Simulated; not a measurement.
# The cost of calculations on BSiH4S

BSiH4S has 7 atoms, and is taken here as neutral and with spin multiplicity 2. A run at the CCSD(T)/def2-TZVPP level (171 basis functions) finished in 2.2 min, on 2 threads of an Arm Neoverse N1. Every run below took under five minutes.

Neighbour distances include: Si–S 2.29 Å, B–S 1.99 Å, B–Si 2.00 Å, S–H 1.34 Å. Single points, run with an electronic-structure code. Settings: def2-TZVPP (171 functions); unrestricted. Each one ran with 2 threads of an Arm Neoverse N1.
- PBE-D4: 4.9 s; energy −714.56022 hartree
- r²SCAN-D4: 13 s; energy −714.85004 hartree
- B3LYP-D4: 8.0 s; energy −714.97228 hartree
- PBE0-D4: 7.5 s; energy −714.62636 hartree
- ωB97M-V: 26 s; energy −714.84765 hartree
- CCSD(T) (11 frozen orbitals): 2.2 min; energy −713.92025 hartree, correlation energy −0.46906 hartree

No ratio to PBE-D4 is drawn for the higher levels, because of different settings or searches for a lower state.

The CCSD(T) run was launched with `dft run in.yaml --threads 2 --pin off --events-out ev --progress --plain --max-ram 4352MiB`.

Each time is the wall time of a single run on a shared host, where other jobs can slow it. The program was a development build of December 2026, and later builds may differ in speed. Unless noted, its times include a search for a lower state from other starts. The results hold for the settings shown, and need not be converged.
